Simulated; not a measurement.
# The cost of calculations on CH7NO3Ti

CH7NO3Ti has 13 atoms, and is taken here as neutral and with spin multiplicity 1. A run at the r²SCAN-D4/def2-SVP level (136 basis functions) needed 4.2 s, on 2 threads of an Arm Neoverse V1. Every run below took under ten seconds.

Neighbour distances include: Ti–O 1.78 to 2.67 Å, Ti–N 1.93 Å, Ti–C 1.99 Å, C–O 1.42 Å. Single points, computed with an electronic-structure code. Hardware for each run: 2 threads of an Arm Neoverse V1.
- r²SCAN-D4 (def2-SVP, 136 functions; no search from other starts): 4.2 s; energy −1171.69050 hartree, HOMO–LUMO gap 2.07 eV
- HF (STO-3G, 50 functions): 0.42 s; energy −1156.59726 hartree

No cost ratio is given, since the runs differ in settings.

The r²SCAN-D4/def2-SVP run was launched with `dft run input.yaml --threads 2 --pin off --max-ram 6090MiB --events-out events.jsonl --progress --plain --runs-dir runs`.

Times are wall-clock times, each measured once on a host shared with other jobs, which makes it rough. The times of the program are those of a development build of December 2026. Unless noted, its times include a search for a lower state from other starts. Results belong to these settings; their convergence is not shown here.
